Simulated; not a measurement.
# CsTiAlO4: results and run times by method

The system is a crystal of composition CsTiAlO4. A run at the HSE06 level (14 atoms, 4×4×4 k mesh) took 2.5 min, on one NVIDIA H100 GPU and 2 threads of an AMD EPYC 7R13 (Zen 3). Every run below took under five minutes.

Cell: 14 atoms, space group Imm2, edges of 7.301 Å, angles of 133.6°, 104.2° and 93.7°, 18.40 Å³ per atom. Single points with forces, stress and bands on a path, run with an electronic-structure code. Settings: no spin polarisation. Each one ran with one NVIDIA H100 GPU and 2 threads of an AMD EPYC 7R13 (Zen 3).
- PBE (plane waves to 420 eV with PAW; 6×6×6 mesh; also fields on a grid): 4.9 s; gap 4.06 eV, pressure 2.6 GPa, largest force 0.214 eV/Å
- r²SCAN (plane waves to 500 eV with PAW; 6×6×6 mesh): 5.6 s; gap 4.51 eV, pressure 0.0 GPa, largest force 0.003 eV/Å
- HSE06 (plane waves to 420 eV with PAW; 4×4×4 mesh): 2.5 min; gap 5.80 eV, pressure −0.4 GPa, largest force 0.294 eV/Å
- PBE0 (plane waves to 420 eV with PAW; 4×4×4 mesh; also fields on a grid): 2.7 min; gap 6.58 eV, pressure −0.5 GPa, largest force 0.294 eV/Å

No ratio to PBE is drawn for r²SCAN, HSE06 or PBE0, since the runs differ in settings.

Starting cell: 14 atoms, space group Imm2, edges of 7.423 Å, angles of 134°, 103.4° and 94.2°, 19.25 Å³ per atom. Relaxation of cell and atoms, run with an electronic-structure code. Settings: plane waves to 500 eV with PAW; a 6×6×6 k mesh; no spin polarisation. r²SCAN took 26 s on one NVIDIA H100 GPU and 2 threads of an AMD EPYC 7R13 (Zen 3). Result: relaxed volume 18.40 Å³/atom, gap 4.51 eV.

Times are wall-clock times, each measured once on a shared host, where other jobs can slow it. Other jobs may have used the GPU too. The times of the program are those of a development build of December 2026. Gaps are read on the k mesh, which can miss the band edges. The results hold for the settings shown, and need not be converged.
